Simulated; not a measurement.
# What HF and r²SCAN cost for GaSi2H5

GaSi2H5 has 8 atoms, and is taken here as neutral and with spin multiplicity 1. A run at the r²SCAN-D4/def2-SVP level (93 basis functions) finished in 10 s, on 1 thread of an AMD EPYC (Zen 3). Every run below took under a minute.

Neighbour distances: Ga–Si 2.61 Å, Si–H 1.46 to 1.48 Å. No bond of normal length joins GaSi, SiH4 and H, which come within 2.15 Å. Single points, run with an electronic-structure code. Hardware for each run: 1 thread of an AMD EPYC (Zen 3).

| Method | Basis | Energy (hartree) | Wall time | Notes |
| --- | --- | --- | --- | --- |
| r²SCAN-D4 | def2-SVP (93 functions) | −2506.18009 | 10 s | no search from other starts |
| HF | STO-3G (41 functions) | −2474.72148 | 7.5 s |  |

No cost ratio is given, since the runs differ in settings. A busy host probably lengthened the run of HF/STO-3G.

The r²SCAN-D4/def2-SVP run was launched with `dft run input.yaml --threads 1 --pin off --max-ram 2610MiB --events-out events.jsonl --progress --plain --runs-dir runs`.

Times are wall-clock times, each measured once on a shared host, where other jobs can slow it. The times of the program are those of a development build of December 2026. Unless noted, its times include a search for a lower state from other starts. Results belong to these settings; their convergence is not shown here.
